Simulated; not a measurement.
The cost of calculations on Cd28Te26

The system is a supercell of composition Cd28Te26 with a charge of +1 per cell. A run at the HSE06 level (54 atoms, 1×1×1 shifted k mesh) needed 3.4 min, on one NVIDIA H100 GPU and 2 threads of an AMD EPYC 7R13 (Zen 3), building on an earlier run. Every run below took under five minutes.

Cell: 54 atoms, edges of 13.908 Å, angles of 60°, 35.23 Å³ per atom. Single points with forces, run with an electronic-structure code. Settings: spin-polarised; total moment held. Hardware for each run: one NVIDIA H100 GPU and 2 threads of an AMD EPYC 7R13 (Zen 3).

Method  Basis                         k mesh         Gap (eV)  Largest force (eV/Å)  Net moment (μB)  Wall time  Notes
PBE     PAW (an earlier set), 420 eV  1×1×1 shifted  0.23      0.016                 1.00             11 s       started from an earlier run
r²SCAN  PAW (an earlier set), 500 eV  2×2×2 shifted  0.25      0.068                 1.00             30 s
HSE06   PAW (an earlier set), 420 eV  1×1×1 shifted  –         0.114                 –                3.4 min    started from an earlier run; also populations, field gradients and analysis of states

No ratio to PBE is drawn for r²SCAN or HSE06, since the runs differ in settings. At one k point in this cell, the results of HSE06 may be off.

Each time is the wall time of a single run on a shared host, where other jobs can slow it. Other jobs may have used the GPU too. The program was a development build of December 2026, and later builds may differ in speed. With spin, its times can include a search for a lower state. Gaps lie between the cell's highest filled and lowest empty level on the k mesh. Results belong to these settings; their convergence is not shown here.
